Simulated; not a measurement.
What r²SCAN and CCSD(T) cost for CH2AlSiSn

CH2AlSiSn (SMILES [CH2]1[Al]2[Sn-]=[Si]12) has 6 atoms, and is taken here with a charge of −1 and with spin multiplicity 1. A run at the CCSD(T)/def2-SVPD level (116 basis functions) needed 15 s, on 2 threads of an Arm Neoverse V2. Every run below took under a minute.

Neighbour distances include: Sn–Si 2.55 Å, Al–Sn 2.70 Å, Al–Si 2.64 Å, Si–C 1.96 Å. Single points, computed with an electronic-structure code. Settings: core potential. Each run used 2 threads of an Arm Neoverse V2.

Method   Basis                        Energy (hartree)  Correlation energy (hartree)  HOMO–LUMO gap (eV)  Wall time  Notes
PBE0     def2-TZVPD (197 functions)   −785.33126        –                             2.97                7.8 s      also forces
MP2      def2-TZVPPD (223 functions)  −783.95311        −0.70140                      –                   11 s       15 frozen orbitals
CCSD(T)  def2-SVPD (116 functions)    −783.51126        −0.48880                      –                   15 s       15 frozen orbitals

No ratio to PBE0/def2-TZVPD is drawn for MP2/def2-TZVPPD or CCSD(T)/def2-SVPD, since the runs differ in settings.

Another geometry was used too. Neighbour distances include: Sn–Si 2.46 Å, Al–Sn 2.56 Å, Al–Si 2.59 Å, Si–C 1.95 Å. Single point, run with an electronic-structure code. Settings: def2-SVPD (116 functions); no search from other starts; core potential. r²SCAN-D4 took 2.7 s on 2 threads of an Arm Neoverse V2. Result: energy −785.38617 hartree, HOMO–LUMO gap 2.11 eV.

The CCSD(T)/def2-SVPD run was launched with:
    dft run input.yaml --threads 2 --pin off --max-ram 4350MiB --events-out events.jsonl --progress --plain --runs-dir runs

Times are wall-clock times, each measured once on a shared host, where other jobs can slow it. The times of the program are those of a development build of December 2026. Unless noted, its times include a search for a lower state from other starts. The results hold for the settings shown, and need not be converged.
